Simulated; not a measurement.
CH5FMoN2O: results and run times by method

CH5FMoN2O (SMILES C[O][Mo](=[NH])(=[NH])[F]) has 11 atoms, and is taken here as neutral and with spin multiplicity 3, which need not be its ground state. A run at the PBE0/def2-SVPD level (180 basis functions) took 56 s, on 2 threads of an AMD EPYC 7R43 (Zen 3). Every run below took under a minute.

Neighbour distances include: Mo–F 1.87 Å, Mo–O 1.86 Å, Mo–N 1.72 Å, C–O 1.39 Å. Single point, computed with an electronic-structure code. Settings: def2-SVPD (180 functions); unrestricted; core potential. PBE0 took 56 s on 2 threads of an AMD EPYC 7R43 (Zen 3). Result: energy −393.25770 hartree.

Another geometry was used too. Neighbour distances include: Mo–F 1.84 Å, Mo–O 1.76 Å, Mo–N 1.74 Å, C–O 1.39 Å. Single point, computed with an electronic-structure code. Settings: def2-SVP (126 functions); unrestricted; no search from other starts; core potential. r²SCAN-D4 took 9.0 s on 2 threads of an AMD EPYC 7R43 (Zen 3). Result: energy −393.48073 hartree.

The PBE0/def2-SVPD run was launched with:
    dft run input.yaml --threads 2 --pin off --max-ram 6090MiB --events-out events.jsonl --progress --plain --runs-dir runs

Each time is the wall time of a single run on a shared host, where other jobs can slow it. The program was a development build of December 2026, and later builds may differ in speed. Unless noted, its times include a search for a lower state from other starts. Results belong to these settings; their convergence is not shown here.
